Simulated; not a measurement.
# The cost of calculations on ZnBNH

ZnBNH (SMILES B=[N][Zn]) has 4 atoms, and is taken here as neutral and with spin multiplicity 2. A run at the CCSD(T)/def2-TZVP level (116 basis functions) took 82 s, on 1 thread of an Intel Xeon at 2.5 GHz (Skylake/Cascade Lake). Every run below took under five minutes.

Neighbour distances: Zn–N 1.83 Å, B–N 1.26 Å, B–H 1.18 Å. Single points, computed with an electronic-structure code. Settings: unrestricted. Each run used 1 thread of an Intel Xeon at 2.5 GHz (Skylake/Cascade Lake).
- PBE0 (def2-TZVPD, 134 functions; also forces): 15 s; energy −1859.25528 hartree, dipole 0.58 D
- CCSD(T) (def2-TZVP, 116 functions; 7 frozen orbitals): 82 s; energy −1858.44092 hartree, correlation energy −0.89270 hartree

No ratio is drawn from the two times, since the runs differ in settings.

The CCSD(T)/def2-TZVP run was launched with `dft run input.yaml --threads 1 --pin off --max-ram 2610MiB --events-out events.jsonl --progress --plain --runs-dir runs`.

Times are wall-clock times, each measured once on a host shared with other jobs, which makes it rough. The program was a development build of December 2026, and later builds may differ in speed. Unless noted, its times include a search for a lower state from other starts. Results belong to these settings; their convergence is not shown here.
